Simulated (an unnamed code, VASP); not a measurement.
# The cost of calculations on WAsN3

The system is a crystal of composition WAsN3. A relaxation of cell and atoms at the r²SCAN+rVV10 level (5 atoms, 6×6×6 k mesh) needed 8.5 min in VASP, with 1 MPI rank on an AMD EPYC (Zen 5).

Starting cell: 5 atoms, space group Pm-3m, edges of 3.934 Å, angles of 90°, 12.18 Å³ per atom. Relaxation of cell and atoms, computed with VASP 6.6.1. Settings: plane waves to 660 eV with PAW (As, N, W_sv); a 6×6×6 k mesh; no spin polarisation. r²SCAN+rVV10 took 8.5 min with 1 MPI rank on an AMD EPYC (Zen 5). Result: relaxed volume 12.30 Å³/atom, no gap.

The time of r²SCAN+rVV10 includes a first relaxation with PBE, which took 72 s.

Starting cell: 10 atoms, space group P1, edges of 4.027, 3.937 and 7.813 Å, angles of 90°, 89.9° and 89.5°, 12.39 Å³ per atom. Relaxation of cell and atoms, run with the unnamed code. Settings: plane waves to 420 eV with PAW; a 4×4×2 k mesh; no spin polarisation; PBEsol. Result: relaxed volume 13.83 Å³/atom, gap 0.32 eV.

Each step of the r²SCAN+rVV10 run was launched with `mpirun -np 1 vasp_std > vasp.out`.

Times are wall-clock times, each measured once on a shared host, where other jobs can slow it. Gaps are read on the k mesh, which can miss the band edges. Results belong to these settings; their convergence is not shown here.
